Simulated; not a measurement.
# What PBE and r²SCAN cost for MgCl2

The system is a crystal of composition MgCl2. A relaxation of cell and atoms at the r²SCAN level (6 atoms, 6×6×6 k mesh) needed 1.8 min, on 1 thread of an AMD EPYC 9R45 (Zen 5). Every run below took under five minutes.

Starting cell: 6 atoms, space group I4_1/amd, edges of 8.104 Å, angles of 149.1°, 149.1° and 44.3°, 23.33 Å³ per atom. Relaxations of cell and atoms, computed with an electronic-structure code. Settings: a 6×6×6 k mesh; no spin polarisation.

| Method | Basis | Relaxed volume (Å³/atom) | Gap (eV) | Wall time | Hardware |
| --- | --- | --- | --- | --- | --- |
| PBE | PAW, 420 eV | 25.06 | 3.59 | 3.4 min | 1 thread, Arm Neoverse V1 |
| r²SCAN | PAW, 500 eV | 22.69 | 4.25 | 1.8 min | 1 thread, AMD EPYC 9R45 (Zen 5) |

No ratio is drawn from the two times, since the runs differ in hardware and settings.

The r²SCAN run was launched with `dft run input.yaml --threads 1 --pin off --max-ram 3072MiB --backend cpu --events-out ev --progress --plain --runs-dir out`.

Times are wall-clock times, each measured once on a shared host, where other jobs can slow it. The times of the program are those of a development build of December 2026. Gaps are read on the k mesh, which can miss the band edges. Results belong to these settings; their convergence is not shown here.
